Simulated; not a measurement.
# How long does CCSD(T) take for BH2SF3?

BH2SF3 has 7 atoms, and is taken here as neutral and with spin multiplicity 1. A run at the CCSD(T)/def2-TZVPP level (194 basis functions) finished in 44 s, on 4 threads of an Arm Neoverse V2.

Neighbour distances: B–S 1.99 Å, B–F 1.33 to 1.61 Å, S–H 1.34 to 1.68 Å. The geometry comes from a search for a transition state. Single points, computed with an electronic-structure code. Each run used 4 threads of an Arm Neoverse V2.

| Method | Basis | Energy (hartree) | Correlation energy (hartree) | HOMO–LUMO gap (eV) | Wall time | Notes |
| --- | --- | --- | --- | --- | --- | --- |
| BLYP-D4 | def2-TZVPP (194 functions) | −724.03969 | – | – | 1.0 s |  |
| PBE-D4 | def2-TZVPP (194 functions) | −723.58044 | – | – | 0.95 s |  |
| B97M-V | def2-TZVPP (194 functions) | −723.86513 | – | – | 3.9 s |  |
| r²SCAN-D4 | def2-TZVPP (194 functions) | −723.90702 | – | – | 2.1 s |  |
| HF | STO-3G (31 functions) | −712.91371 | – | – | 0.10 s |  |
| B3LYP-D4 | def2-TZVPP (194 functions) | −724.09462 | – | – | 1.4 s |  |
| PBE0-D4 | def2-TZVPP (194 functions) | −723.61216 | – | 9.07 | 1.2 s |  |
| ωB97M-V | def2-TZVPP (194 functions) | −723.96150 | – | – | 4.2 s |  |
| B2PLYP | def2-TZVPP (194 functions) | −723.75772 | – | – | 2.4 s | 9 frozen orbitals |
| MP2 | def2-QZVPP (358 functions) | −723.14973 | −1.15751 | – | 7.5 s | 9 frozen orbitals |
| RPA@PBE | def2-TZVPP (194 functions) | −723.52228 | −1.62103 | – | 2.2 s | 9 frozen orbitals |
| CCSD(T) | def2-TZVPP (194 functions) | −723.08203 | −1.11512 | – | 44 s | 9 frozen orbitals |

On like hardware and at like settings, B2PLYP/def2-TZVPP took about 2.4 times as long as BLYP-D4/def2-TZVPP, RPA@PBE/def2-TZVPP about 2.2 times and CCSD(T)/def2-TZVPP about 44 times. No ratio to BLYP-D4/def2-TZVPP is drawn for MP2/def2-QZVPP, since the runs differ in settings.

The CCSD(T)/def2-TZVPP run was launched with `dft run in.yaml --threads 4 --pin off --events-out ev --progress --plain --max-ram 9574MiB`.

Times are wall-clock times, each measured once on a shared host, where other jobs can slow it. The times of the program are those of a development build of December 2026. Unless noted, its times include a search for a lower state from other starts. The results hold for the settings shown, and need not be converged.
